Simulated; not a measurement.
# How long does CCSD(T) take for C4H5ClSSi?

C4H5ClSSi (SMILES [SiH3]c1ccsc1Cl) has 12 atoms, and is taken here as neutral and with spin multiplicity 1. A run at the CCSD(T)/def2-SVP level (135 basis functions) finished in 25 s, on 2 threads of an Intel Xeon Platinum 8259CL (Cascade Lake).

Neighbour distances include: C–Cl 1.73 Å, C–S 1.73 to 1.74 Å, Si–C 1.88 Å, C–C 1.37 to 1.44 Å. Single points, run with an electronic-structure code. Hardware for each run: 2 threads of an Intel Xeon Platinum 8259CL (Cascade Lake).

| Method | Basis | Energy (hartree) | Correlation energy (hartree) | Wall time | Notes |
| --- | --- | --- | --- | --- | --- |
| MP2 | def2-TZVPP (320 functions) | −1301.53195 | −1.12402 | 20 s | 19 frozen orbitals |
| CCSD(T) | def2-SVP (135 functions) | −1300.82184 | −0.98612 | 25 s | 19 frozen orbitals |

No ratio is drawn from the two times, since the runs differ in settings.

Another geometry was used too. Neighbour distances include: C–Cl 1.71 Å, C–S 1.72 to 1.74 Å, Si–C 1.88 Å, C–C 1.35 to 1.42 Å. Single point, run with an electronic-structure code. Settings: def2-SVP (135 functions); no search from other starts. r²SCAN-D4 took 2.6 s on 2 threads of an Intel Xeon Platinum 8259CL (Cascade Lake). Result: energy −1302.65521 hartree, HOMO–LUMO gap 4.41 eV.

The CCSD(T)/def2-SVP run was launched with `dft run input.yaml --threads 2 --pin off --max-ram 5220MiB --events-out events.jsonl --progress --plain --runs-dir runs`.

Times are wall-clock times, each measured once on a shared host, where other jobs can slow it. The times of the program are those of a development build of December 2026. Unless noted, its times include a search for a lower state from other starts. The results hold for the settings shown, and need not be converged.
